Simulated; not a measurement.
IrP3H9Cl at 3 levels of theory: results, times and hardware

IrP3H9Cl has 14 atoms, and is taken here with a charge of −1 and with spin multiplicity 2. A run at the PBE0-D4/def2-TZVPD level (299 basis functions) finished in 67 s, on 4 threads of an Arm Neoverse V1. Every run below took under five minutes.

Neighbour distances: Ir–Cl 2.39 Å, Ir–P 2.21 to 2.29 Å, P–H 1.43 to 1.44 Å. Single points, run with an electronic-structure code. Settings: def2-TZVPD (299 functions); unrestricted; no search from other starts; core potential. Each one ran with 4 threads of an Arm Neoverse V1.

Method     Energy (hartree)  Wall time  Notes
PBE-D4     −1593.57947       35 s       started from an earlier run
r²SCAN-D4  −1594.13139       34 s       started from an earlier run
PBE0-D4    −1593.64301       67 s

No ratio to PBE-D4 is drawn for r²SCAN-D4 or PBE0-D4, because of different settings or a start from an earlier run. The highest filled level lies above zero in at least one run, where the extra charge is then held only by the finite basis.

The PBE0-D4 run was launched with:
    dft run in.yaml --threads 4 --pin off --events-out ev --progress --plain --max-ram 8704MiB

Each time is the wall time of a single run on a host shared with other jobs, which makes it rough. The times of the program are those of a development build of December 2026. The results hold for the settings shown, and need not be converged.
